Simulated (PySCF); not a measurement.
# C2H6O3S: results and run times by method

C2H6O3S (SMILES COS(C)(=O)=O) has 12 atoms, and is taken here as neutral and with spin multiplicity 1. An NMR calculation at the B3LYP/pcSseg-1 level (139 basis functions) finished in 20 s in PySCF, on 1 thread of an Arm Neoverse N1. Every run below took under a minute.

Neighbour distances: S–O 1.45 to 1.63 Å, C–S 1.77 Å, C–O 1.42 Å, C–H 1.10 Å. NMR calculations, run with PySCF 2.14.0 (with in-house routines). Settings: pcSseg-1 (139 functions); density fitting. Each run used 1 thread of an Arm Neoverse N1.

| Method | Mean C shielding (ppm) | Mean H shielding (ppm) | HOMO–LUMO gap (eV) | Wall time |
| --- | --- | --- | --- | --- |
| KT2 | 138.6 | 27.95 | 6.92 | 29 s |
| KT3 | 138.3 | 28.12 | 6.93 | 29 s |
| B3LYP | 133.4 | 28.14 | 8.97 | 20 s |
| PBE0 | 139.4 | 28.04 | 9.63 | 20 s |
| mPW1PW91 | 138.3 | 28.08 | 9.67 | 20 s |

At the same numerical settings on the same kind of machine, PBE0 took about 0.68 times as long as KT2. A ratio under one can come from fewer iterations or a quieter host.

Each time is the wall time of a single run on a shared host, where other jobs can slow it. Results belong to these settings; their convergence is not shown here.
